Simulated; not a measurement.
# Timings for Cd2SeF2: PBE, PBE0 and more

Cd2SeF2 has 5 atoms, and is taken here with a charge of −1 and with spin multiplicity 2. A run at the PBE0-D4/def2-TZVPD level (217 basis functions) finished in 8.0 s, on 4 threads of an Intel Xeon at 2.6 GHz, building on an earlier run. Every run below took under ten seconds.

Neighbour distances: Cd–Cd 3.46 Å, Cd–Se 2.45 Å, Cd–F 1.95 Å. Single points, computed with an electronic-structure code. Settings: def2-TZVPD (217 functions); unrestricted; no search from other starts; core potential; started from an earlier run. Each one ran with 4 threads of an Intel Xeon at 2.6 GHz.

| Method | Energy (hartree) | Wall time |
| --- | --- | --- |
| PBE-D4 | −2936.49965 | 3.3 s |
| r²SCAN-D4 | −2937.05255 | 8.0 s |
| PBE0-D4 | −2936.54044 | 8.0 s |

No ratio to PBE-D4 is drawn for r²SCAN-D4 or PBE0-D4, because of a start from an earlier run. The highest filled level lies above zero in at least one run, where the extra charge is then held only by the finite basis.

The PBE0-D4 run was launched with `dft run in.yaml --threads 4 --pin off --events-out ev --progress --plain --max-ram 3916MiB`.

Times are wall-clock times, each measured once on a shared host, where other jobs can slow it. The program was a development build of December 2026, and later builds may differ in speed. The results hold for the settings shown, and need not be converged.
